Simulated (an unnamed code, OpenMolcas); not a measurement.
# The cost of calculations on C2H2

C2H2 has 4 atoms, and is taken here as neutral and with spin multiplicity 3, which need not be its ground state. A run at the CCSD(T)/def2-QZVPP level (174 basis functions) took 25 s in the unnamed code, on 4 threads of an Arm Neoverse V1.

Neighbour distances: C–C 1.20 Å, C–H 1.06 Å. Single points, computed with the unnamed code. Settings: unrestricted.

| Method | Basis | Energy (hartree) | Correlation energy (hartree) | Wall time | Hardware | Notes |
| --- | --- | --- | --- | --- | --- | --- |
| PBE | cc-pVDZ (38 functions) | −77.00465 | – | 1.7 s | 1 thread, AMD EPYC 7R13 (Zen 3) |  |
| r²SCAN | cc-pVDZ (38 functions) | −77.07073 | – | 1.9 s | 1 thread, AMD EPYC 7R13 (Zen 3) |  |
| HF | cc-pVDZ (38 functions) | −76.64370 | – | 0.31 s | 1 thread, AMD EPYC 7R13 (Zen 3) |  |
| B3LYP | cc-pVDZ (38 functions) | −77.11687 | – | 1.6 s | 1 thread, AMD EPYC 7R13 (Zen 3) |  |
| PBE0 | cc-pVDZ (38 functions) | −77.01820 | – | 1.3 s | 1 thread, AMD EPYC 7R13 (Zen 3) |  |
| ωB97M-V | cc-pVDZ (38 functions) | −77.07040 | – | 3.0 s | 1 thread, AMD EPYC 7R13 (Zen 3) |  |
| B2PLYP | cc-pVDZ (38 functions) | −77.02284 | – | 1.2 s | 1 thread, AMD EPYC 7R13 (Zen 3) | 2 frozen orbitals |
| RPA@PBE | cc-pVDZ (38 functions) | −76.99349 | −0.35968 | 2.2 s | 1 thread, AMD EPYC 7R13 (Zen 3) | 2 frozen orbitals |
| CCSD(T) | cc-pVDZ (38 functions) | −76.88743 | −0.24373 | 1.5 s | 1 thread, AMD EPYC 7R13 (Zen 3) | 2 frozen orbitals |
| CCSD(T) | cc-pVTZ (88 functions) | −76.96667 | −0.29558 | 8.0 s | 1 × NVIDIA H100 + 2 threads, AMD EPYC 7R13 (Zen 3) | 2 frozen orbitals; also forces |
| CCSD(T) | def2-QZVPP (174 functions) | −76.98958 | −0.31099 | 25 s | 4 threads, Arm Neoverse V1 | 2 frozen orbitals |

No ratio to PBE/cc-pVDZ is drawn for the higher levels, because of different hardware or settings or searches for a lower state.

Neighbour distances: C–C 1.20 Å, C–H 1.06 Å. Single points, computed with OpenMolcas 26.06. Settings: STO-3G (12 functions). Hardware for each run: 1 thread of an Intel Xeon Platinum 8259CL (Cascade Lake).

| Method | Energy (hartree) | Notes |
| --- | --- | --- |
| PBE | −75.98795 | unrestricted |
| r²SCAN | −76.05898 | unrestricted |
| HF | −75.63360 | unrestricted |
| PBE0 | −76.00799 | unrestricted |
| CCSD | −75.77000 | 2 frozen orbitals; restricted open-shell |

Another geometry was used too. Neighbour distances: C–C 1.33 Å, C–H 1.09 Å. Single points, computed with the unnamed code. Settings: def2-TZVP (74 functions); unrestricted; no search from other starts; started from an earlier run. Hardware for each run: 4 threads of an Arm Neoverse V1.

| Method | Energy (hartree) | Correlation energy (hartree) | Wall time | Notes |
| --- | --- | --- | --- | --- |
| PBE-D4 | −77.10117 | – | 0.65 s |  |
| MP2 | −76.98792 | −0.24905 | 0.25 s | 2 frozen orbitals |

No ratio is drawn from the two times, because of a start from an earlier run.

The CCSD(T)/def2-QZVPP run was launched with `dft run in.yaml --threads 4 --pin off --events-out ev --progress --plain --max-ram 9574MiB`.

Times are wall-clock times, each measured once on a shared host, where other jobs can slow it. Other jobs may have used the GPU too. The times of the unnamed code are those of a development build of December 2026. Unless noted, its times include a search for a lower state from other starts. Results belong to these settings; their convergence is not shown here.
